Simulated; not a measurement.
# What PBE and PBE0 cost for CH6AlNSSi

CH6AlNSSi (SMILES [AlH2][NH][SiH2]C=S) has 11 atoms, and is taken here as neutral and with spin multiplicity 1. A geometry optimisation at the PBE0-D4/STO-3G level (43 basis functions) took 3.6 min, on 1 thread of an Intel Xeon at 2.5 GHz (Skylake/Cascade Lake).

Neighbour distances at the start include: C–S 1.50 Å, Si–N 1.77 Å, Al–N 1.88 Å, Si–C 1.83 Å. Geometry optimisations, run with an electronic-structure code.

| Method | Basis | Energy (hartree) | Dipole (D) | Wall time | Hardware |
| --- | --- | --- | --- | --- | --- |
| PBE-D4 | def2-SVP (112 functions) | −1025.67407 | 2.92 | 67 s | 4 threads, Arm Neoverse V1 |
| PBE0-D4 | STO-3G (43 functions) | −1014.24336 | 1.46 | 3.6 min | 1 thread, Intel Xeon at 2.5 GHz (Skylake/Cascade Lake) |

No cost ratio is given, since the runs differ in hardware and settings.

The PBE0-D4/STO-3G run was launched with `dft run input.yaml --threads 1 --pin off --max-ram 2048MiB --backend cpu --events-out ev --progress --plain --runs-dir out`.

Times are wall-clock times, each measured once on a shared host, where other jobs can slow it. The times of the program are those of a development build of December 2026. Unless noted, its times include a search for a lower state from other starts. The results hold for the settings shown, and need not be converged.
